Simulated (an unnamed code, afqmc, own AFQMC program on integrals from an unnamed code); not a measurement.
# CH3N at 13 levels of theory: results, times and hardware

CH3N has 5 atoms, and is taken here with a charge of +1 and with spin multiplicity 2. A run at the CCSDT(Q)/cc-pVDZ level (43 basis functions) finished in 37 s in the unnamed code, on 1 thread of an Intel Xeon at 2.6 GHz.

Neighbour distances: C–N 1.40 Å, C–H 1.10 Å. Single points, computed with the unnamed code. Settings: cc-pVDZ (43 functions). Hardware for each run: 1 thread of an Intel Xeon at 2.6 GHz.

| Method | Energy (hartree) | Correlation energy (hartree) | Wall time | Notes |
| --- | --- | --- | --- | --- |
| PBE | −94.03744 | – | 6.5 s | unrestricted |
| r²SCAN | −94.09961 | – | 13 s | unrestricted |
| HF | −93.61435 | – | 1.5 s | unrestricted |
| B3LYP | −94.15696 | – | 6.0 s | unrestricted |
| PBE0 | −94.04084 | – | 4.5 s | unrestricted |
| ωB97M-V | −94.10788 | – | 17 s | unrestricted |
| B2PLYP | −94.05431 | – | 11 s | 2 frozen orbitals; unrestricted |
| MP2 | −93.89334 | −0.24428 | 0.75 s | 2 frozen orbitals; restricted open-shell; no search from other starts; scalar-relativistic; also forces |
| RPA@PBE | −94.04624 | −0.46776 | 6.5 s | 2 frozen orbitals; unrestricted |
| CCSD(T) | −93.90188 | −0.28753 | 18 s | 2 frozen orbitals; unrestricted; no search from other starts; also forces |
| CCSDT(Q) | −93.90403 | −0.29670 | 37 s | 2 frozen orbitals; restricted open-shell |

No ratio to PBE is drawn for the higher levels, because of different settings or searches for a lower state. ⟨S²⟩ of the unrestricted determinant reaches 1.00, against 0.75 for a pure spin state. The T1 diagnostic reaches 0.071, so coupled cluster is less dependable here than usual.

The geometry is the same as above. Single point, run with afqmc (an in-house AFQMC program). Settings: cc-pVDZ (43 functions); unrestricted; 11 correlated electrons; integrals made beforehand. AFQMC/CISD (phaseless, with the CISD trial state; statistical error 0.38 millihartree) result: energy −93.90179 hartree.

Another geometry was used too. Neighbour distances: C–N 1.35 Å, C–H 1.10 Å. Single points, computed with the unnamed code. Settings: STO-3G (13 functions); unrestricted. Each one ran with 1 thread of an Arm Neoverse V1.

| Method | Energy (hartree) | Wall time | Notes |
| --- | --- | --- | --- |
| PBE | −92.88119 | 12 s |  |
| full CI | −92.60330 | 2.6 s | 2 frozen orbitals |

No ratio is drawn from the two times, because of searches for a lower state. ⟨S²⟩ of the unrestricted determinant reaches 0.92, against 0.75 for a pure spin state.

The CCSDT(Q)/cc-pVDZ run was launched with `dft run in.yaml --threads 1 --pin off --events-out ev --progress --plain --max-ram 2393MiB`.

Times are wall-clock times, each measured once on a host shared with other jobs, which makes it rough. The unnamed code was a development build of December 2026, and later builds may differ in speed. Unless noted, its times include a search for a lower state from other starts. The results hold for the settings shown, and need not be converged.
